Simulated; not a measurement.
# How long does CCSDT(Q) take for SiH3Br?

SiH3Br has 5 atoms, and is taken here as neutral and with spin multiplicity 1. A run at the CCSDT(Q)/cc-pVDZ level (60 basis functions) finished in 60 s, on 1 thread of an AMD EPYC 7R43 (Zen 3).

Neighbour distances: Br–H 1.53 Å, Si–H 1.53 Å. No bond of normal length joins HBr and SiH2, which come within 2.09 Å. The geometry need not be a minimum. Single points, computed with an electronic-structure code.

| Method | Basis | Energy (hartree) | Correlation energy (hartree) | Wall time | Hardware | Notes |
| --- | --- | --- | --- | --- | --- | --- |
| BLYP | cc-pVTZ (119 functions) | −2865.44756 | – | 3.0 s | 1 thread, AMD EPYC 7R13 (Zen 3) | unrestricted |
| PBE | cc-pVTZ (119 functions) | −2864.88044 | – | 3.9 s | 1 thread, AMD EPYC 7R13 (Zen 3) | unrestricted |
| r²SCAN | cc-pVTZ (119 functions) | −2865.37324 | – | 19 s | 1 thread, AMD EPYC 7R13 (Zen 3) | unrestricted |
| HF | cc-pVTZ (119 functions) | −2863.06861 | – | 6.5 s | 1 thread, AMD EPYC 7R13 (Zen 3) | unrestricted |
| B3LYP | cc-pVTZ (119 functions) | −2865.47943 | – | 8.5 s | 1 thread, AMD EPYC 7R13 (Zen 3) | unrestricted |
| PBE0 | cc-pVTZ (119 functions) | −2864.99550 | – | 9.0 s | 1 thread, AMD EPYC 7R13 (Zen 3) | unrestricted |
| ωB97M-V | cc-pVTZ (119 functions) | −2865.24280 | – | 28 s | 1 thread, AMD EPYC 7R13 (Zen 3) | unrestricted |
| B2PLYP | cc-pVTZ (119 functions) | −2864.87655 | – | 14 s | 1 thread, AMD EPYC 7R13 (Zen 3) | 19 frozen orbitals; unrestricted |
| MP2 | def2-mTZVP (67 functions) | −2863.19839 | −0.20101 | 5.5 s | 1 thread, AMD EPYC 7R43 (Zen 3) | 19 frozen orbitals; unrestricted; also forces |
| RPA@PBE | cc-pVTZ (119 functions) | −2863.58792 | −0.55461 | 7.5 s | 1 thread, AMD EPYC 7R13 (Zen 3) | 19 frozen orbitals; unrestricted |
| MRCISD+Q(2,2) | cc-pVDZ (60 functions) | −2863.24270 | – | 3.1 s | 1 thread, AMD EPYC 7R43 (Zen 3) | frozen core |
| CCSD(T) | cc-pVTZ (119 functions) | −2863.41204 | −0.34340 | 4.9 s | 1 × NVIDIA H100 + 2 threads, AMD EPYC 7R13 (Zen 3) | 19 frozen orbitals; unrestricted |
| CCSDT(Q) | cc-pVDZ (60 functions) | −2863.24484 | −0.26700 | 60 s | 1 thread, AMD EPYC 7R43 (Zen 3) | 19 frozen orbitals; unrestricted |

No ratio to PBE/cc-pVTZ is drawn for the higher levels, because of different hardware or settings or searches for a lower state. ⟨S²⟩ of the unrestricted determinant reaches 0.48, against 0.00 for a pure spin state. The T1 diagnostic reaches 0.082, so coupled cluster is less dependable here than usual.

The CCSDT(Q)/cc-pVDZ run was launched with `dft run in.yaml --threads 1 --pin off --events-out ev --progress --plain --max-ram 2393MiB`.

Times are wall-clock times, each measured once on a shared host, where other jobs can slow it. Other jobs may have used the GPU too. The times of the program are those of a development build of December 2026. Unless noted, its times include a search for a lower state from other starts. Results belong to these settings; their convergence is not shown here.
